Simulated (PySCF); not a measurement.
# What BLYP and PBE0 cost for C9H5N

C9H5N (SMILES C#CC12C(C#N)=CC3C1C32) has 15 atoms, and is taken here as neutral and with spin multiplicity 1. A TDDFT calculation at the PBE0/def2-SVPD level (240 basis functions) took 29 s in PySCF, on 1 thread of an AMD EPYC 9R45 (Zen 5). Every run below took under a minute.

Neighbour distances: C–N 1.15 Å, C–C 1.20 to 1.52 Å, C–H 1.05 to 1.08 Å. TDDFT calculations with polarisability, computed with PySCF 2.14.0 (with in-house routines). Settings: density fitting. Each one ran with 1 thread of an AMD EPYC 9R45 (Zen 5).
- BLYP (MINI, 55 functions; 3 singlets and 5 triplets; Tamm–Dancoff): 5.6 s; lowest singlet excitation 4.61 eV, HOMO–LUMO gap 3.97 eV
- PBE0 (def2-SVPD, 240 functions; 6 singlets and 2 triplets; also fields on a grid): 29 s; lowest singlet excitation 4.87 eV, HOMO–LUMO gap 5.57 eV
- mPW1PW91 (def2-SVP, 165 functions; 6 singlets; Tamm–Dancoff; continuum solvent, acetonitrile): 10 s; lowest singlet excitation 5.06 eV, HOMO–LUMO gap 5.59 eV

No ratio to BLYP/MINI is drawn for PBE0/def2-SVPD or mPW1PW91/def2-SVP, since the runs differ in settings.

Each time is the wall time of a single run on a shared host, where other jobs can slow it. Results belong to these settings; their convergence is not shown here.
